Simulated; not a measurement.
# The cost of calculations on In2As3

In2As3 has 5 atoms, and is taken here as neutral and with spin multiplicity 4, which need not be its ground state. A run at the BHLYP-D3(BJ)-ATM/def2-mTZVPP level (180 basis functions) needed 29 s, on 4 threads of an Arm Neoverse V2.

Neighbour distances at the start: In–As 2.86 Å, As–As 2.40 to 2.57 Å. Geometry optimisation, run with an electronic-structure code. Settings: def2-SVP (148 functions); unrestricted; no search from other starts; core potential. r²SCAN-D4 took 83 s on 4 threads of an Arm Neoverse V2. Result: energy −7087.30109 hartree, dipole 0.91 D.

The geometry is the same as at the start above. Single point with forces, computed with an electronic-structure code. Settings: def2-mTZVPP (180 functions); unrestricted; no search from other starts; core potential. BHLYP-D3(BJ)-ATM took 29 s on 4 threads of an Arm Neoverse V2. Result: energy −7087.74168 hartree, dipole 1.25 D.

The BHLYP-D3(BJ)-ATM/def2-mTZVPP run was launched with `dft run in.yaml --threads 4 --pin off --events-out ev --progress --plain --max-ram 8704MiB`.

Times are wall-clock times, each measured once on a shared host, where other jobs can slow it. The times of the program are those of a development build of December 2026. Results belong to these settings; their convergence is not shown here.
